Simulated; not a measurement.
# How long does ωB97M-V take for C2H9InS?

C2H9InS has 13 atoms, and is taken here with a charge of +1 and with spin multiplicity 2. A run at the ωB97M-V/def2-TZVP level (203 basis functions) finished in 1.8 min, on 4 threads of an AMD EPYC 9R45 (Zen 5). Every run below took under five minutes.

Neighbour distances: In–S 2.75 Å, C–S 1.80 Å, In–H 1.73 to 1.74 Å, C–H 1.09 Å. Single points, run with an electronic-structure code. Settings: unrestricted; core potential. Each one ran with 4 threads of an AMD EPYC 9R45 (Zen 5).

| Method | Basis | Energy (hartree) | Wall time | Notes |
| --- | --- | --- | --- | --- |
| ωB97M-V | def2-TZVP (203 functions) | −669.47139 | 1.8 min |  |
| ωB97X | def2-SVP (117 functions) | −669.38929 | 8.5 s | no search from other starts |

No cost ratio is given, since the runs differ in settings.

The ωB97M-V/def2-TZVP run was launched with `dft run in.yaml --threads 4 --pin off --events-out ev --progress --plain --max-ram 10444MiB`.

Each time is the wall time of a single run on a shared host, where other jobs can slow it. The program was a development build of December 2026, and later builds may differ in speed. Unless noted, its times include a search for a lower state from other starts. Results belong to these settings; their convergence is not shown here.
